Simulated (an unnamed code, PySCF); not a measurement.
# C3H13BSSi: results and run times by method

C3H13BSSi (SMILES CC[BH2-][S+](C)[SiH3]) has 19 atoms, and is taken here as neutral and with spin multiplicity 1. A run at the CCSD(T)/def2-SVP level (157 basis functions) needed 24 s in the unnamed code, on 4 threads of an Arm Neoverse V2.

Neighbour distances include: Si–S 2.19 Å, C–S 1.83 Å, B–S 2.12 Å, C–C 1.53 Å. Single points, run with the unnamed code. Hardware for each run: 4 threads of an Arm Neoverse V2.

| Method | Basis | Energy (hartree) | Correlation energy (hartree) | Wall time | Notes |
| --- | --- | --- | --- | --- | --- |
| MP2 | def2-TZVPP (390 functions) | −833.36644 | −0.97474 | 8.4 s | 14 frozen orbitals |
| CCSD(T) | def2-SVP (157 functions) | −832.89909 | −0.90560 | 24 s | 14 frozen orbitals |

No ratio is drawn from the two times, since the runs differ in settings.

Another geometry was used too. Neighbour distances include: Si–S 2.19 Å, C–S 1.82 Å, B–S 2.06 Å, C–C 1.53 Å. NMR calculation with field gradients and fields on a grid, computed with PySCF 2.14.0 (with in-house routines). Settings: pcSseg-1 (181 functions); density fitting; PBE0. Result: mean C shielding 166.3 ppm, mean H shielding 29.35 ppm, HOMO–LUMO gap 7.06 eV.

Another geometry was used too. Neighbour distances include: Si–S 2.19 Å, C–S 1.82 Å, B–S 2.07 Å, C–C 1.53 Å. Single point, run with the unnamed code. Settings: def2-SVP (157 functions); no search from other starts. r²SCAN-D4 took 1.9 s on 4 threads of an Arm Neoverse V2. Result: energy −834.19995 hartree.

The CCSD(T)/def2-SVP run was launched with `dft run input.yaml --threads 4 --pin off --max-ram 7830MiB --events-out events.jsonl --progress --plain --runs-dir runs`.

Each time is the wall time of a single run on a host shared with other jobs, which makes it rough. The unnamed code was a development build of December 2026, and later builds may differ in speed. Unless noted, its times include a search for a lower state from other starts. The results hold for the settings shown, and need not be converged.
